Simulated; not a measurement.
C2H5Cu: results and run times by method

C2H5Cu has 8 atoms, and is taken here with a charge of +1 and with spin multiplicity 2. A run at the PBE0-D4/def2-TZVP level (137 basis functions) needed 3.2 s, on 4 threads of an Arm Neoverse V1, building on an earlier run.

Neighbour distances: Cu–C 2.07 Å, C–C 1.36 Å, Cu–H 1.51 Å, C–H 1.09 Å. Single points, run with an electronic-structure code. Settings: def2-TZVP (137 functions); unrestricted; no search from other starts; started from an earlier run. Hardware for each run: 4 threads of an Arm Neoverse V1.

Method     Energy (hartree)  Wall time
PBE-D4     −1719.07108       2.3 s
r²SCAN-D4  −1719.36323       5.0 s
PBE0-D4    −1719.07770       3.2 s

No ratio to PBE-D4 is drawn for r²SCAN-D4 or PBE0-D4, because of a start from an earlier run.

The PBE0-D4 run was launched with:
    dft run in.yaml --threads 4 --pin off --events-out ev --progress --plain --max-ram 3916MiB

Times are wall-clock times, each measured once on a host shared with other jobs, which makes it rough. The times of the program are those of a development build of December 2026. Results belong to these settings; their convergence is not shown here.
